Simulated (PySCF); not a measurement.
What CAM-B3LYP and PBE0 cost for C4H11NOSi

C4H11NOSi (SMILES NCC1CO[SiH2]C1) has 18 atoms, and is taken here as neutral and with spin multiplicity 1. An NMR calculation at the PBE0/pcSseg-1 level (181 basis functions) needed 23 s in PySCF, on 1 thread of an Arm Neoverse V2. Every run below took under a minute.

Neighbour distances include: Si–O 1.68 Å, Si–C 1.89 Å, C–O 1.41 Å, C–N 1.45 Å. NMR calculations, run with PySCF 2.14.0 (with in-house routines). Settings: pcSseg-1 (181 functions); density fitting. Hardware for each run: 1 thread of an Arm Neoverse V2.

Method     Mean C shielding (ppm)  Mean H shielding (ppm)  HOMO–LUMO gap (eV)  Wall time  Notes
CAM-B3LYP  134.9                   29.02                   10.01               30 s
PBE0       137.9                   28.75                   7.54                23 s       continuum solvent, water

No cost ratio is given, since the runs differ in settings.

Each time is the wall time of a single run on a shared host, where other jobs can slow it. The results hold for the settings shown, and need not be converged.
